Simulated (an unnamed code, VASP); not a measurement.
# SrZnCl4 at 2 levels of theory: results, times and hardware

The system is a crystal of composition SrZnCl4. A relaxation of cell and atoms at the r²SCAN+rVV10 level (6 atoms, 6×6×6 k mesh) needed 29 min in VASP, with 1 MPI rank on an Intel Xeon.

Starting cell: 6 atoms, space group F-43m, edges of 5.862 Å, angles of 60°, 23.74 Å³ per atom. Relaxation of cell and atoms, computed with VASP 6.6.1. Settings: plane waves to 550 eV with PAW (Cl, Sr_sv, Zn); a 6×6×6 k mesh; no spin polarisation. r²SCAN+rVV10 took 29 min with 1 MPI rank on an Intel Xeon. Result: relaxed volume 24.83 Å³/atom, no gap.

The time of r²SCAN+rVV10 includes a first relaxation with PBE, which took 5.1 min.

Starting cell: 6 atoms, space group F-43m, edges of 5.997 Å, angles of 60°, 25.42 Å³ per atom. Relaxation of cell and atoms, run with the unnamed code. Further output: fields on a grid. Settings: plane waves to 420 eV with PAW; a 4×4×4 k mesh; no spin polarisation; PBEsol. Result: relaxed volume 23.74 Å³/atom, no gap.

Each step of the r²SCAN+rVV10 run was launched with `mpirun -np 1 vasp_std > vasp.out`.

Each time is the wall time of a single run on a shared host, where other jobs can slow it. The unnamed code was a development build of December 2026. The results hold for the settings shown, and need not be converged.
